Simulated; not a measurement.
# How long does CCSD(T) take for C2H2O2S?

C2H2O2S (SMILES C=O.O=C=S) has 7 atoms, and is taken here as neutral and with spin multiplicity 1. A run at the CCSD(T)/def2-TZVPPD level (239 basis functions) finished in 97 s, on 4 threads of an Arm Neoverse V1. Every run below took under five minutes.

Neighbour distances: C–S 1.56 Å, C–O 1.15 to 1.20 Å, C–H 1.11 Å. No bond of normal length joins CH2O and COS, which come within 2.68 Å. Single points, run with an electronic-structure code. Hardware for each run: 4 threads of an Arm Neoverse V1.

| Method | Basis | Energy (hartree) | Correlation energy (hartree) | Wall time | Notes |
| --- | --- | --- | --- | --- | --- |
| BLYP-D4 | def2-TZVPPD (239 functions) | −626.13541 | – | 2.0 s |  |
| PBE-D4 | def2-TZVPPD (239 functions) | −625.74504 | – | 1.9 s |  |
| B97M-V | def2-TZVPPD (239 functions) | −626.01231 | – | 7.0 s |  |
| r²SCAN-D4 | def2-TZVPPD (239 functions) | −626.01291 | – | 3.3 s |  |
| HF | STO-3G (31 functions) | −616.75709 | – | 0.10 s |  |
| B3LYP-D4 | def2-TZVPPD (239 functions) | −626.18406 | – | 2.4 s |  |
| HSE06-D4 | def2-TZVPPD (239 functions) | −625.74582 | – | 2.4 s |  |
| ωB97M-V | def2-TZVPPD (239 functions) | −626.06652 | – | 7.0 s |  |
| B2PLYP | def2-TZVPPD (239 functions) | −625.87656 | – | 4.4 s | 9 frozen orbitals |
| MP2 | def2-QZVPPD (403 functions) | −625.29108 | −1.01102 | 13 s | 9 frozen orbitals |
| CCSD(T) | def2-TZVPPD (239 functions) | −625.26509 | −1.00507 | 97 s | 9 frozen orbitals |

At the same numerical settings on the same kind of machine, ωB97M-V/def2-TZVPPD took about 3.8 times as long as PBE-D4/def2-TZVPPD, B2PLYP/def2-TZVPPD about 2.4 times and CCSD(T)/def2-TZVPPD about 52 times. No ratio to PBE-D4/def2-TZVPPD is drawn for MP2/def2-QZVPPD, since the runs differ in settings.

The CCSD(T)/def2-TZVPPD run was launched with `dft run in.yaml --threads 4 --pin off --events-out ev --progress --plain --max-ram 9574MiB`.

Times are wall-clock times, each measured once on a shared host, where other jobs can slow it. The program was a development build of December 2026, and later builds may differ in speed. Unless noted, its times include a search for a lower state from other starts. The results hold for the settings shown, and need not be converged.
